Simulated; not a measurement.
# How long does MP2 take for AlGeNH3O?

AlGeNH3O has 7 atoms, and is taken here as neutral and with spin multiplicity 2. A run at the MP2/def2-SVP level (93 basis functions) needed 9.9 s, on 1 thread of an Arm Neoverse V1.

Neighbour distances include: Ge–O 1.78 Å, Ge–N 1.84 Å, Al–O 1.71 Å, Ge–H 1.57 Å. Single points, computed with an electronic-structure code. Settings: def2-SVP (93 functions); unrestricted. Hardware for each run: 1 thread of an Arm Neoverse V1.

| Method | Energy (hartree) | Correlation energy (hartree) | Wall time | Notes |
| --- | --- | --- | --- | --- |
| PBE | −2450.21529 | – | 4.8 s |  |
| HF | −2447.95216 | – | 7.2 s |  |
| B3LYP | −2450.87925 | – | 6.3 s |  |
| MP2 | −2448.56415 | −0.61199 | 9.9 s | 16 frozen orbitals |

No ratio to PBE is drawn for B3LYP or MP2, because of searches for a lower state.

The MP2 run was launched with `dft run in.yaml --threads 1 --pin off --max-ram 3480MiB --events-out events.jsonl --progress --plain --runs-dir runs`.

Each time is the wall time of a single run on a shared host, where other jobs can slow it. The program was a development build of December 2026, and later builds may differ in speed. Unless noted, its times include a search for a lower state from other starts. Results belong to these settings; their convergence is not shown here.
